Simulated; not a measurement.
# Timings for CH5GaOSi: B3LYP and PBE0

CH5GaOSi has 9 atoms, and is taken here as neutral and with spin multiplicity 1. A geometry optimisation at the PBE0-D4/def2-TZVP level (177 basis functions) took 2.5 min, on 4 threads of an Arm Neoverse V1. Every run below took under five minutes.

Neighbour distances at the start include: Ga–Si 2.40 Å, Ga–O 2.11 Å, Ga–C 2.02 Å, C–O 1.26 Å. Geometry optimisations, computed with an electronic-structure code.
- B3LYP-D4 (def2-SVP, 103 functions): 43 s on 2 threads of an Arm Neoverse V1; energy −2330.29368 hartree, dipole 2.12 D
- PBE0-D4 (def2-TZVP, 177 functions): 2.5 min on 4 threads of an Arm Neoverse V1; energy −2330.18925 hartree, dipole 2.18 D

No cost ratio is given, since the runs differ in hardware and settings.

The PBE0-D4/def2-TZVP run was launched with `dft run in.yaml --threads 4 --pin off --events-out ev --progress --plain --max-ram 10444MiB`.

Each time is the wall time of a single run on a host shared with other jobs, which makes it rough. The times of the program are those of a development build of December 2026. Unless noted, its times include a search for a lower state from other starts. Results belong to these settings; their convergence is not shown here.
